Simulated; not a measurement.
# Timings for C2H5AlMg: HF and r²SCAN

C2H5AlMg has 9 atoms, and is taken here as neutral and with spin multiplicity 1. A run at the r²SCAN-D4/def2-SVP level (89 basis functions) finished in 2.2 s, on 2 threads of an Arm Neoverse V1.

Neighbour distances include: Mg–Al 3.23 Å, Al–C 1.93 Å, Mg–C 2.13 Å, C–C 1.33 Å. Single points, run with an electronic-structure code. Each one ran with 2 threads of an Arm Neoverse V1.

| Method | Basis | Energy (hartree) | Wall time | Notes |
| --- | --- | --- | --- | --- |
| r²SCAN-D4 | def2-SVP (89 functions) | −521.31938 | 2.2 s | no search from other starts |
| HF | STO-3G (33 functions) | −513.71646 | 0.18 s |  |

No cost ratio is given, since the runs differ in settings.

The r²SCAN-D4/def2-SVP run was launched with `dft run input.yaml --threads 2 --pin off --max-ram 4350MiB --events-out events.jsonl --progress --plain --runs-dir runs`.

Times are wall-clock times, each measured once on a shared host, where other jobs can slow it. The program was a development build of December 2026, and later builds may differ in speed. Unless noted, its times include a search for a lower state from other starts. Results belong to these settings; their convergence is not shown here.
